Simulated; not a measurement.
# MgZnTe2 at 3 levels of theory: results, times and hardware

The system is a crystal of composition MgZnTe2. A run at the HSE06 level (4 atoms, 4×4×4 k mesh) finished in 33 s, on 4 threads of an Arm Neoverse V1. Every run below took under a minute.

Cell: 4 atoms, space group R-3m, edges of 7.186 Å, angles of 33.4°, 25.04 Å³ per atom. Single points with forces and stress, run with an electronic-structure code. Settings: no spin polarisation.

| Method | Basis | k mesh | Gap (eV) | Pressure (GPa) | Largest force (eV/Å) | Wall time | Hardware | Notes |
| --- | --- | --- | --- | --- | --- | --- | --- | --- |
| PBE | PAW, 420 eV | 8×8×8 | none | 0.9 | 0.025 | 6.0 s | 2 threads, Arm Neoverse V2 | also bands on a path |
| r²SCAN | PAW, 500 eV | 6×6×6 | none | 0.0 | 0.004 | 7.0 s | 4 threads, Arm Neoverse V1 | also fields on a grid |
| HSE06 | PAW, 420 eV | 4×4×4 | none | 0.1 | 0.050 | 33 s | 4 threads, Arm Neoverse V1 | also fields on a grid |

No ratio to PBE is drawn for r²SCAN or HSE06, since the runs differ in hardware and settings.

The HSE06 run was launched with `dft run input.yaml --threads 4 --pin off --max-ram 3686MiB --backend cpu --events-out ev --progress --plain --runs-dir out`.

Each time is the wall time of a single run on a host shared with other jobs, which makes it rough. The times of the program are those of a development build of December 2026. The results hold for the settings shown, and need not be converged.
